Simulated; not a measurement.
# What PBEsol and HSE06 cost for Na32OF32

The system is a supercell of composition Na32OF32. A run at the HSE06 level (65 atoms, 1×1×1 shifted k mesh) took 22 s, on one NVIDIA GB300 GPU and 8 threads of an Arm Neoverse V2. Every run below took under a minute.

Cell: 65 atoms, edges of 9.260 Å, angles of 90°, 12.22 Å³ per atom. Single point with forces, populations and analysis of states, run with an electronic-structure code. Settings: plane waves to 420 eV with PAW; a 1×1×1 shifted k mesh; no spin polarisation; symmetry off. HSE06 took 22 s on one NVIDIA GB300 GPU and 8 threads of an Arm Neoverse V2. Result: gap 5.95 eV, largest force 0.458 eV/Å.

Starting cell: 65 atoms, edges of 9.260 Å, angles of 90°, 12.22 Å³ per atom. Its atoms' positions may differ from those above. Relaxation of the atoms, computed with an electronic-structure code. Further output: populations. Settings: plane waves to 420 eV with PAW; a 1×1×1 shifted k mesh; no spin polarisation; symmetry off. PBEsol took 38 s on one NVIDIA GB300 GPU and 8 threads of an Arm Neoverse V2. Result: gap 3.00 eV.

The HSE06 run was launched with `dft run in.yaml --threads 8 --pin off --max-ram 118750MiB --runs-dir r --events-out ev --progress --plain --backend cuda --devices 0,`.

Times are wall-clock times, each measured once on a host shared with other jobs, which makes it rough. Other jobs may have used the GPU too. The program was a development build of December 2026, and later builds may differ in speed. Gaps lie between the cell's highest filled and lowest empty level on the k mesh. Results belong to these settings; their convergence is not shown here.
